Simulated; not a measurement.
# The cost of calculations on Zr3Ga5

The system is a crystal of composition Zr3Ga5. A relaxation of cell and atoms at the r²SCAN level (16 atoms, 8×8×4 k mesh) finished in 6.4 min, on 4 threads of an Intel Xeon Platinum 8259CL (Cascade Lake).

Starting cell: 16 atoms, space group Cmcm, edges of 5.685, 5.685 and 9.000 Å, angles of 90°, 90° and 77.4°, 17.74 Å³ per atom. Relaxations of cell and atoms, computed with an electronic-structure code. Settings: an 8×8×4 k mesh; no spin polarisation.
- PBE (plane waves to 420 eV with PAW): 14 min on 1 thread of an Arm Neoverse V2; relaxed volume 18.04 Å³/atom, no gap
- r²SCAN (plane waves to 500 eV with PAW): 6.4 min on 4 threads of an Intel Xeon Platinum 8259CL (Cascade Lake); relaxed volume 17.73 Å³/atom, no gap

No ratio is drawn from the two times, since the runs differ in hardware and settings.

The r²SCAN run was launched with `dft run input.yaml --threads 4 --pin off --max-ram 10240MiB --backend cpu --events-out ev --progress --plain --runs-dir out`.

Times are wall-clock times, each measured once on a host shared with other jobs, which makes it rough. The times of the program are those of a development build of December 2026. Results belong to these settings; their convergence is not shown here.
